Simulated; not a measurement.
# Timings for Sn8TeSe7: PBE and r²SCAN

The system is a crystal of composition Sn8TeSe7. A run at the r²SCAN level (16 atoms, 4×4×8 k mesh) finished in 7.9 min, on 4 threads of an Intel Xeon at 2.5 GHz (Skylake/Cascade Lake). Every run below took under ten minutes.

Cell: 16 atoms, space group Pm, edges of 11.571, 8.408 and 4.418 Å, angles of 90°, 90.1° and 90°, 26.86 Å³ per atom. Single points with forces, stress and bands on a path, run with an electronic-structure code. Settings: a 4×4×8 k mesh; no spin polarisation. Each run used 4 threads of an Intel Xeon at 2.5 GHz (Skylake/Cascade Lake).

| Method | Basis | Gap (eV) | Pressure (GPa) | Largest force (eV/Å) | Wall time | Notes |
| --- | --- | --- | --- | --- | --- | --- |
| PBE-D3(BJ) | PAW, 420 eV | 0.48 | 0.0 | 0.004 | 3.5 min |  |
| r²SCAN | PAW, 500 eV | 0.67 | 1.2 | 0.237 | 7.9 min | also fields on a grid |

No cost ratio is given, since the runs differ in settings.

The r²SCAN run was launched with `dft run input.yaml --threads 4 --pin off --max-ram 10240MiB --backend cpu --events-out ev --progress --plain --runs-dir out`.

Each time is the wall time of a single run on a host shared with other jobs, which makes it rough. The program was a development build of December 2026, and later builds may differ in speed. Gaps are read on the k mesh, which can miss the band edges. The results hold for the settings shown, and need not be converged.
